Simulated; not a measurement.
Zr2N2O: results and run times by method

The system is a crystal of composition Zr2N2O. A run at the HSE06 level (10 atoms, 4×4×4 k mesh) took 7.9 min, on 4 threads of an Intel Xeon at 2.5 GHz (Skylake/Cascade Lake). Every run below took under ten minutes.

Cell: 10 atoms, space group Cc, edges of 5.486, 5.486 and 5.868 Å, angles of 118.3°, 118.3° and 61.1°, 12.90 Å³ per atom. Single points with forces, stress and bands on a path, computed with an electronic-structure code. Settings: no spin polarisation. Each run used 4 threads of an Intel Xeon at 2.5 GHz (Skylake/Cascade Lake).

Method  Basis        k mesh  Gap (eV)  Pressure (GPa)  Largest force (eV/Å)  Wall time  Notes
PBE     PAW, 420 eV  6×6×6   2.09      2.2             0.035                 30 s       also fields on a grid
r²SCAN  PAW, 500 eV  6×6×6   2.46      0.0             0.005                 42 s
HSE06   PAW, 420 eV  4×4×4   3.21      −2.5            0.100                 7.9 min    also fields on a grid
PBE0    PAW, 420 eV  4×4×4   3.93      −2.4            0.099                 8.3 min

No ratio to PBE is drawn for r²SCAN, HSE06 or PBE0, since the runs differ in settings.

Starting cell: 10 atoms, space group Cc, edges of 5.502, 5.502 and 5.896 Å, angles of 118.3°, 118.3° and 61.1°, 13.06 Å³ per atom. Relaxations of cell and atoms, computed with an electronic-structure code. Settings: a 6×6×6 k mesh; no spin polarisation. Each run used 4 threads of an Intel Xeon at 2.5 GHz (Skylake/Cascade Lake).

Method  Basis        Relaxed volume (Å³/atom)  Gap (eV)  Wall time  Notes
PBEsol  PAW, 420 eV  12.68                     2.03      2.4 min
r²SCAN  PAW, 500 eV  12.90                     2.46      3.7 min    also fields on a grid

No cost ratio is given, since the runs differ in settings.

The HSE06 run was launched with:
    dft run input.yaml --threads 4 --pin off --max-ram 6451MiB --backend cpu --events-out ev --progress --plain --runs-dir out

Each time is the wall time of a single run on a shared host, where other jobs can slow it. The times of the program are those of a development build of December 2026. Gaps are read on the k mesh, which can miss the band edges. Results belong to these settings; their convergence is not shown here.
